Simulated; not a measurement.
# The cost of calculations on AuNH3Cl

AuNH3Cl has 6 atoms, and is taken here as neutral and with spin multiplicity 1. A run at the CCSD(T)/def2-TZVPP level (171 basis functions) took 44 s, on 4 threads of an Arm Neoverse V1, building on an earlier run. Every run below took under a minute.

Neighbour distances: Au–Cl 2.23 Å, Au–N 2.08 Å, N–H 1.01 Å. Single points, computed with an electronic-structure code. Settings: no search from other starts; core potential; started from an earlier run. Each one ran with 4 threads of an Arm Neoverse V1.

| Method | Basis | Energy (hartree) | Correlation energy (hartree) | HOMO–LUMO gap (eV) | Dipole (D) | Wall time | Notes |
| --- | --- | --- | --- | --- | --- | --- | --- |
| BLYP-D4 | def2-TZVP (126 functions) | −652.57659 | – | 3.70 | – | 0.90 s |  |
| PBE-D4 | def2-TZVP (126 functions) | −652.39941 | – | 3.85 | – | 0.80 s |  |
| r²SCAN-D4 | def2-TZVP (126 functions) | −652.60930 | – | 4.60 | 8.83 | 2.2 s | also forces |
| HF | def2-TZVP (126 functions) | −650.59647 | – | 11.54 | – | 0.50 s |  |
| BHLYP-D4 | def2-TZVP (126 functions) | −652.44064 | – | 7.77 | – | 1.1 s |  |
| HSE06-D4 | def2-TZVP (126 functions) | −652.38162 | – | 5.21 | – | 1.1 s |  |
| ωB97X-V | def2-TZVP (126 functions) | −652.48760 | – | 10.18 | – | 3.4 s |  |
| B2PLYP | def2-TZVP (126 functions) | −652.23625 | – | – | – | 1.9 s | 6 frozen orbitals |
| MP2 | def2-TZVP (126 functions) | −651.44994 | −0.85346 | – | – | 0.70 s | 6 frozen orbitals |
| RPA@PBE | def2-TZVP (126 functions) | −651.77186 | −1.22022 | – | – | 1.8 s | 6 frozen orbitals |
| CCSD(T) | def2-TZVPP (171 functions) | −651.67243 | −1.07213 | – | – | 44 s | 6 frozen orbitals |

No ratio to PBE-D4/def2-TZVP is drawn for the higher levels, because of different settings or a start from an earlier run.

The CCSD(T)/def2-TZVPP run was launched with `dft run in.yaml --threads 4 --pin off --events-out ev --progress --plain --max-ram 3916MiB`.

Times are wall-clock times, each measured once on a host shared with other jobs, which makes it rough. The program was a development build of December 2026, and later builds may differ in speed. Results belong to these settings; their convergence is not shown here.
